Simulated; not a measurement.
# Pb4Te5 at 3 levels of theory: results, times and hardware

Pb4Te5 has 9 atoms, and is taken here with a charge of +1 and with spin multiplicity 2. A run at the PBE0-D4/def2-SVP level (234 basis functions) took 65 s, on 4 threads of an Intel Xeon at 2.7 GHz.

Neighbour distances: Pb–Te 2.95 to 3.07 Å, Te–Te 2.75 Å. Single points, computed with an electronic-structure code. Settings: def2-SVP (234 functions); unrestricted; no search from other starts; core potential. Each run used 4 threads of an Intel Xeon at 2.7 GHz.

| Method | Energy (hartree) | Wall time | Notes |
| --- | --- | --- | --- |
| LDA | −2108.89496 | 12 s | started from an earlier run |
| PBE-D4 | −2111.96414 | 25 s | started from an earlier run |
| PBE0-D4 | −2111.90555 | 65 s |  |

No ratio to PBE-D4 is drawn for PBE0-D4, since the runs differ in settings.

The PBE0-D4 run was launched with `dft run in.yaml --threads 4 --pin off --events-out ev --progress --plain --max-ram 6963MiB`.

Each time is the wall time of a single run on a shared host, where other jobs can slow it. The program was a development build of December 2026, and later builds may differ in speed. The results hold for the settings shown, and need not be converged.
